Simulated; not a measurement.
# Timings for NiS: PBE, RPA@PBE and more

NiS has 2 atoms, and is taken here with a charge of +1 and with spin multiplicity 2. A run at the RPA@PBE/def2-SVP level (49 basis functions) finished in 2.4 min, on 1 thread of an Arm Neoverse N1. Every run below took under five minutes.

Neighbour distances: Ni–S 2.11 Å. Single points, computed with an electronic-structure code. Settings: def2-SVP (49 functions); unrestricted. Each run used 1 thread of an Arm Neoverse N1.

| Method | Energy (hartree) | Correlation energy (hartree) | Wall time | Notes |
| --- | --- | --- | --- | --- |
| PBE | −1905.42286 | – | 96 s |  |
| r²SCAN | −1905.79603 | – | 2.6 min | also forces |
| HF | −1903.76880 | – | 29 s |  |
| B3LYP | −1905.88953 | – | 85 s |  |
| HSE06 | −1905.44170 | – | 80 s |  |
| ωB97M-V | −1905.72473 | – | 4.2 min | also forces |
| PBE-QIDH | −1905.03260 | – | 2.5 min | 14 frozen orbitals |
| MP2 | −1904.15089 | −0.38209 | 41 s | 10 frozen orbitals; also forces |
| RPA@PBE | −1904.24074 | −0.65296 | 2.4 min | 14 frozen orbitals |

No ratio to PBE is drawn for the higher levels, because of different settings or searches for a lower state. ⟨S²⟩ of the unrestricted determinant reaches 1.82, against 0.75 for a pure spin state.

The RPA@PBE run was launched with `dft run in.yaml --threads 1 --pin off --events-out ev --progress --plain --max-ram 2393MiB`.

Times are wall-clock times, each measured once on a host shared with other jobs, which makes it rough. The program was a development build of December 2026, and later builds may differ in speed. Unless noted, its times include a search for a lower state from other starts. The results hold for the settings shown, and need not be converged.
